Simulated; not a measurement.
# The cost of calculations on CH8AlFN2

CH8AlFN2 (SMILES CN[NH2+][AlH2-][F]) has 13 atoms, and is taken here as neutral and with spin multiplicity 1. A run at the r²SCAN-D4/def2-SVP level (114 basis functions) finished in 2.5 s, on 2 threads of an Arm Neoverse V1.

Neighbour distances include: Al–F 1.65 Å, Al–N 2.07 Å, N–N 1.42 Å, C–N 1.45 Å. Single points, run with an electronic-structure code. Each run used 2 threads of an Arm Neoverse V1.
- r²SCAN-D4 (def2-SVP, 114 functions; no search from other starts): 2.5 s; energy −494.31485 hartree
- HF (STO-3G, 37 functions): 0.59 s; energy −486.60935 hartree

No cost ratio is given, since the runs differ in settings.

The r²SCAN-D4/def2-SVP run was launched with `dft run input.yaml --threads 2 --pin off --max-ram 4350MiB --events-out events.jsonl --progress --plain --runs-dir runs`.

Times are wall-clock times, each measured once on a shared host, where other jobs can slow it. The times of the program are those of a development build of December 2026. Unless noted, its times include a search for a lower state from other starts. Results belong to these settings; their convergence is not shown here.
